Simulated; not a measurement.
# Timings for BeSiN2: r²SCAN, G₀W₀@PBE and more

The system is a crystal of composition BeSiN2. A run at the G₀W₀@PBE level (4 atoms, 6×6×6 k mesh) took 4.5 min, on 2 threads of an Intel Xeon 6975P-C (Granite Rapids). Every run below took under five minutes.

Cell: 4 atoms, space group R3m, edges of 4.979 Å, angles of 33.6°, 8.40 Å³ per atom. Single points, computed with an electronic-structure code. Settings: no spin polarisation.

| Method | Basis | k mesh | Gap (eV) | Pressure (GPa) | Largest force (eV/Å) | Wall time | Hardware | Notes |
| --- | --- | --- | --- | --- | --- | --- | --- | --- |
| r²SCAN | PAW, 500 eV | 8×8×8 | 2.50 | 0.0 | 0.003 | 2.0 s | 4 threads, Arm Neoverse V2 | also forces and stress |
| HSE06 | PAW, 420 eV | 4×4×4 | 3.19 | −1.4 | 0.083 | 4.4 s | 4 threads, Arm Neoverse V2 | also forces and stress |
| G₀W₀@HSE06 | PAW, 420 eV | 6×6×6 | 3.90 | – | – | 2.2 min | 2 threads, Intel Xeon 6975P-C (Granite Rapids) | 126 empty bands; screening to 140 eV; contour deformation |
| G₀W₀@LDA | PAW, 420 eV | 6×6×6 | 3.43 | – | – | 78 s | 2 threads, Intel Xeon 6975P-C (Granite Rapids) | 126 empty bands; screening to 140 eV; contour deformation |
| G₀W₀@PBE | PAW, 420 eV | 6×6×6 | 3.52 | – | – | 4.5 min | 2 threads, Intel Xeon 6975P-C (Granite Rapids) | 232 empty bands; screening to 210 eV; contour deformation |

No ratio to r²SCAN is drawn for the higher levels, since the runs differ in hardware or settings. The 3.90 eV of G₀W₀@HSE06 is a quasiparticle gap; its starting point has 3.18 eV.

The G₀W₀@PBE run was launched with `dft run input.yaml --threads 2 --pin off --max-ram 3686MiB --backend cpu --events-out ev --progress --plain --runs-dir out`.

Times are wall-clock times, each measured once on a shared host, where other jobs can slow it. The program was a development build of December 2026, and later builds may differ in speed. Gaps are read on the k mesh, which can miss the band edges. The results hold for the settings shown, and need not be converged.
